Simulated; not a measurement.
# C2H7O3: results and run times by method

C2H7O3 (SMILES OC[OH+]CO) has 12 atoms, and is taken here with a charge of +1 and with spin multiplicity 1. A run at the r²SCAN-D4/def2-SVP level (105 basis functions) needed 1.6 s, on 2 threads of an Arm Neoverse V1. Every run below took under ten seconds.

Neighbour distances: C–O 1.32 to 1.58 Å, O–H 0.96 to 0.98 Å, C–H 1.10 Å. Single points, run with an electronic-structure code. Each run used 2 threads of an Arm Neoverse V1.

| Method | Basis | Energy (hartree) | Wall time | Notes |
| --- | --- | --- | --- | --- |
| r²SCAN-D4 | def2-SVP (105 functions) | −305.39390 | 1.6 s | no search from other starts |
| HF | STO-3G (32 functions) | −300.19164 | 0.14 s |  |

No cost ratio is given, since the runs differ in settings.

The r²SCAN-D4/def2-SVP run was launched with `dft run input.yaml --threads 2 --pin off --max-ram 4350MiB --events-out events.jsonl --progress --plain --runs-dir runs`.

Each time is the wall time of a single run on a shared host, where other jobs can slow it. The times of the program are those of a development build of December 2026. Unless noted, its times include a search for a lower state from other starts. The results hold for the settings shown, and need not be converged.
